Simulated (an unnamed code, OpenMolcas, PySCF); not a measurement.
How long does CCSD(T) take for C2H2O4?

C2H2O4 (SMILES O=C(O)C(=O)O) has 8 atoms, and is taken here as neutral and with spin multiplicity 1. A run at the CCSD(T)/def2-TZVPP level (214 basis functions) needed 2.0 min in the unnamed code, on 4 threads of an Arm Neoverse V1. Every run below took under five minutes.

Neighbour distances: C–O 1.19 to 1.33 Å, C–C 1.54 Å, O–H 0.97 Å. Single points, run with the unnamed code. Each one ran with 4 threads of an Arm Neoverse V1.

Method     Basis                       Energy (hartree)  Correlation energy (hartree)  HOMO–LUMO gap (eV)  Wall time  Notes
BLYP-D4    def2-TZVPP (214 functions)  −378.45262        –                             3.58                1.6 s
revPBE-D4  def2-TZVPP (214 functions)  −378.40681        –                             3.56                1.4 s
B97M-V     def2-TZVPP (214 functions)  −378.40688        –                             4.27                6.5 s
r²SCAN-D4  def2-TZVPP (214 functions)  −378.31442        –                             4.00                3.4 s      also forces
HSE06-D4   def2-TZVPP (214 functions)  −378.07865        –                             5.45                2.3 s
PBE0-D4    def2-TZVPP (214 functions)  −378.09564        –                             6.24                2.0 s
ωB97X-V    def2-TZVPP (214 functions)  −378.37111        –                             11.10               5.5 s
PBE-QIDH   def2-TZVPP (214 functions)  −378.03148        –                             –                   4.1 s      6 frozen orbitals
MP2        def2-QZVPP (402 functions)  −377.88057        −1.32698                      –                   14 s       6 frozen orbitals
RPA@PBE    def2-TZVPP (214 functions)  −378.31574        −1.85562                      –                   4.0 s      6 frozen orbitals
CCSD(T)    def2-TZVPP (214 functions)  −377.82172        −1.28477                      –                   2.0 min    6 frozen orbitals

On like hardware and at like settings, PBE-QIDH/def2-TZVPP took about 2.7 times as long as BLYP-D4/def2-TZVPP, RPA@PBE/def2-TZVPP about 2.6 times and CCSD(T)/def2-TZVPP about 76 times. No ratio to BLYP-D4/def2-TZVPP is drawn for r²SCAN-D4/def2-TZVPP or MP2/def2-QZVPP, since the runs differ in settings.

Another geometry was used too. Neighbour distances: C–O 1.23 to 1.38 Å, C–C 1.53 Å, O–H 1.00 Å. Single point, run with PySCF 2.14.0. Settings: def2-SVPD (148 functions), G₀W₀@KT3 on 1 thread of an Intel Xeon at 2.5 GHz (Skylake/Cascade Lake). Result: HOMO–LUMO gap 9.56 eV.

The GW gap is that between quasiparticle levels.

Another geometry was used too. Neighbour distances: C–O 1.20 to 1.32 Å, C–C 1.54 Å, O–H 0.97 Å. Single points, run with OpenMolcas 26.06.

Method   Basis                       Energy (hartree)  Correlation energy (hartree)  HOMO–LUMO gap (eV)  Hardware                   Notes
BPBE     ANO-XS-VDZP (94 functions)  −378.42106        –                             3.56                1 thread, Arm Neoverse V1  DKH2
CCSD(T)  6-31G* (88 functions)       −377.22684        −0.86497                      –                   1 thread, Arm Neoverse V2  8 frozen orbitals

The CCSD(T)/def2-TZVPP run was launched with:
    dft run in.yaml --threads 4 --pin off --events-out ev --progress --plain --max-ram 10444MiB

Times are wall-clock times, each measured once on a host shared with other jobs, which makes it rough. The unnamed code was a development build of December 2026, and later builds may differ in speed. Unless noted, its times include a search for a lower state from other starts. The results hold for the settings shown, and need not be converged.
